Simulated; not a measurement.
# Timings for SrIF: PBEsol and r²SCAN

The system is a crystal of composition SrIF. A relaxation of cell and atoms at the r²SCAN+rVV10 level (6 atoms, 6×6×6 k mesh) took 1.7 min, on 2 threads of an Arm Neoverse V2. Every run below took under five minutes.

Starting cell: 6 atoms, space group R-3m, edges of 11.116 Å, angles of 22.4°, 29.09 Å³ per atom. Relaxation of cell and atoms, computed with an electronic-structure code. Settings: plane waves to 500 eV with PAW; a 6×6×6 k mesh; no spin polarisation. r²SCAN+rVV10 took 1.7 min on 2 threads of an Arm Neoverse V2. Result: relaxed volume 29.15 Å³/atom, gap 3.36 eV.

Starting cell: 6 atoms, space group R-3m, edges of 8.524 Å, angles of 33.1°, 27.36 Å³ per atom. Relaxation of cell and atoms, run with an electronic-structure code. Settings: plane waves to 420 eV with PAW; a 6×6×6 k mesh; no spin polarisation. PBEsol took 2.2 min on 2 threads of an Arm Neoverse V2. Result: relaxed volume 29.09 Å³/atom, gap 3.08 eV.

The r²SCAN+rVV10 run was launched with `dft run input.yaml --threads 2 --pin off --max-ram 2211MiB --backend cpu --events-out ev --progress --plain --runs-dir out`.

Each time is the wall time of a single run on a host shared with other jobs, which makes it rough. The times of the program are those of a development build of December 2026. Gaps are read on the k mesh, which can miss the band edges. The results hold for the settings shown, and need not be converged.
